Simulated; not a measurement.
# What r²SCAN and CCSD(T) cost for Si3H6BrCl

Si3H6BrCl (SMILES [SiH3][SiH](Cl)[SiH2]Br) has 11 atoms, and is taken here as neutral and with spin multiplicity 1. A run at the CCSD(T)/def2-SVP level (134 basis functions) took 20 s, on 2 threads of an Intel Xeon Platinum 8259CL (Cascade Lake). Every run below took under a minute.

Neighbour distances: Si–Br 2.24 Å, Si–Cl 2.09 Å, Si–Si 2.34 Å, Si–H 1.49 Å. Single points, computed with an electronic-structure code. Each run used 2 threads of an Intel Xeon Platinum 8259CL (Cascade Lake).

| Method | Basis | Energy (hartree) | Correlation energy (hartree) | Wall time | Notes |
| --- | --- | --- | --- | --- | --- |
| MP2 | def2-TZVPP (300 functions) | −3903.18231 | −0.83156 | 16 s | 29 frozen orbitals |
| CCSD(T) | def2-SVP (134 functions) | −3902.30649 | −0.74178 | 20 s | 29 frozen orbitals |

No cost ratio is given, since the runs differ in settings.

Another geometry was used too. Neighbour distances: Si–Br 2.24 Å, Si–Cl 2.06 Å, Si–Si 2.32 to 2.34 Å, Si–H 1.46 to 1.47 Å. Single point, run with an electronic-structure code. Settings: def2-SVP (134 functions); no search from other starts. r²SCAN-D4 took 2.9 s on 2 threads of an Intel Xeon Platinum 8259CL (Cascade Lake). Result: energy −3905.67821 hartree, HOMO–LUMO gap 5.05 eV.

The CCSD(T)/def2-SVP run was launched with `dft run input.yaml --threads 2 --pin off --max-ram 5220MiB --events-out events.jsonl --progress --plain --runs-dir runs`.

Each time is the wall time of a single run on a host shared with other jobs, which makes it rough. The times of the program are those of a development build of December 2026. Unless noted, its times include a search for a lower state from other starts. Results belong to these settings; their convergence is not shown here.
